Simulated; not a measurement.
# The cost of calculations on CH4O3

CH4O3 has 8 atoms, and is taken here with a charge of +1 and with spin multiplicity 2. A run at the PBE0/def2-TZVPD level (193 basis functions) needed 52 s, on 1 thread of an Intel Xeon at 2.5 GHz (Skylake/Cascade Lake).

Neighbour distances: C–O 1.37 to 1.40 Å, O–H 0.96 to 0.97 Å, C–H 1.10 Å. Single point, run with an electronic-structure code. Settings: 6-31++G** (96 functions); unrestricted. r²SCAN0 took 12 s on 2 threads of an Arm Neoverse V2. Result: energy −265.61024 hartree.

Another geometry was used too. Neighbour distances: C–O 1.40 to 1.42 Å, O–H 0.98 Å, C–H 1.11 Å. Single point, run with an electronic-structure code. Settings: def2-TZVPD (193 functions); unrestricted. PBE0 took 52 s on 1 thread of an Intel Xeon at 2.5 GHz (Skylake/Cascade Lake). Result: energy −265.60929 hartree.

The PBE0/def2-TZVPD run was launched with `dft run input.yaml --threads 1 --pin off --max-ram 2610MiB --events-out events.jsonl --progress --plain --runs-dir runs`.

Each time is the wall time of a single run on a shared host, where other jobs can slow it. The times of the program are those of a development build of December 2026. Unless noted, its times include a search for a lower state from other starts. The results hold for the settings shown, and need not be converged.
